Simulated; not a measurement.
# Timings for C5H7N: BLYP, CCSD(T) and more

C5H7N (SMILES C=C1C=NC1C) has 13 atoms, and is taken here as neutral and with spin multiplicity 1. A run at the CCSD(T)/def2-TZVPP level (284 basis functions) took 5.8 min, on 4 threads of an Arm Neoverse V1.

Neighbour distances: C–N 1.29 to 1.50 Å, C–C 1.32 to 1.53 Å, C–H 1.08 to 1.09 Å. Single points, run with an electronic-structure code. Each one ran with 4 threads of an Arm Neoverse V1.

| Method | Basis | Energy (hartree) | Correlation energy (hartree) | HOMO–LUMO gap (eV) | Dipole (D) | Wall time | Notes |
| --- | --- | --- | --- | --- | --- | --- | --- |
| BLYP-D4 | def2-TZVPP (284 functions) | −249.42700 | – | 3.93 | – | 3.5 s |  |
| revPBE-D4 | def2-TZVPP (284 functions) | −249.47756 | – | 3.92 | – | 3.3 s |  |
| B97M-V | def2-TZVPP (284 functions) | −249.51184 | – | 4.61 | – | 13 s |  |
| r²SCAN-D4 | def2-TZVPP (284 functions) | −249.36239 | – | 4.34 | 2.15 | 7.0 s | also forces |
| HSE06-D4 | def2-TZVPP (284 functions) | −249.20311 | – | 5.54 | – | 5.5 s |  |
| LC-ωPBE | def2-TZVPP (284 functions) | −249.33731 | – | 11.29 | – | 4.5 s |  |
| PBE0-D4 | def2-TZVPP (284 functions) | −249.21792 | – | 6.32 | – | 4.7 s |  |
| PBE-QIDH | def2-TZVPP (284 functions) | −249.16752 | – | – | – | 12 s | 6 frozen orbitals |
| MP2 | def2-QZVPP (552 functions) | −248.96176 | −1.07268 | – | – | 57 s | 6 frozen orbitals |
| RPA@PBE | def2-TZVPP (284 functions) | −249.45252 | −1.63298 | – | – | 7.5 s | 6 frozen orbitals |
| CCSD(T) | def2-TZVPP (284 functions) | −248.97448 | −1.09633 | – | – | 5.8 min | 6 frozen orbitals |

At the same numerical settings on the same kind of machine, PBE-QIDH/def2-TZVPP took about 3.3 times as long as BLYP-D4/def2-TZVPP, RPA@PBE/def2-TZVPP about 2.2 times and CCSD(T)/def2-TZVPP about 99 times. No ratio to BLYP-D4/def2-TZVPP is drawn for r²SCAN-D4/def2-TZVPP or MP2/def2-QZVPP, since the runs differ in settings.

The CCSD(T)/def2-TZVPP run was launched with `dft run in.yaml --threads 4 --pin off --events-out ev --progress --plain --max-ram 10444MiB`.

Times are wall-clock times, each measured once on a shared host, where other jobs can slow it. The program was a development build of December 2026, and later builds may differ in speed. Unless noted, its times include a search for a lower state from other starts. Results belong to these settings; their convergence is not shown here.
